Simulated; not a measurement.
# Timings for CH3OSn: r²SCAN and PBE0

CH3OSn (SMILES [CH3][Sn-]=[O]) has 6 atoms, and is taken here with a charge of −1 and with spin multiplicity 3, which need not be its ground state. A run at the PBE0/def2-TZVPD level (160 basis functions) took 26 s, on 1 thread of an Intel Xeon at 2.5 GHz (Skylake/Cascade Lake). Every run below took under a minute.

Neighbour distances: Sn–O 1.93 Å, Sn–C 2.31 Å, C–H 1.10 to 1.11 Å. Single point, run with an electronic-structure code. Settings: def2-TZVPD (160 functions); unrestricted; core potential. PBE0 took 26 s on 1 thread of an Intel Xeon at 2.5 GHz (Skylake/Cascade Lake). Result: energy −329.32471 hartree.

Another geometry was used too. Neighbour distances: Sn–O 1.87 Å, Sn–C 2.41 Å, C–H 1.09 to 1.10 Å. Single point, computed with an electronic-structure code. Settings: def2-SVPD (99 functions); unrestricted; no search from other starts; core potential. r²SCAN-D4 took 6.0 s on 1 thread of an Intel Xeon at 2.5 GHz (Skylake/Cascade Lake). Result: energy −329.32276 hartree.

The PBE0/def2-TZVPD run was launched with `dft run input.yaml --threads 1 --pin off --max-ram 2610MiB --events-out events.jsonl --progress --plain --runs-dir runs`.

Each time is the wall time of a single run on a shared host, where other jobs can slow it. The times of the program are those of a development build of December 2026. Unless noted, its times include a search for a lower state from other starts. The results hold for the settings shown, and need not be converged.
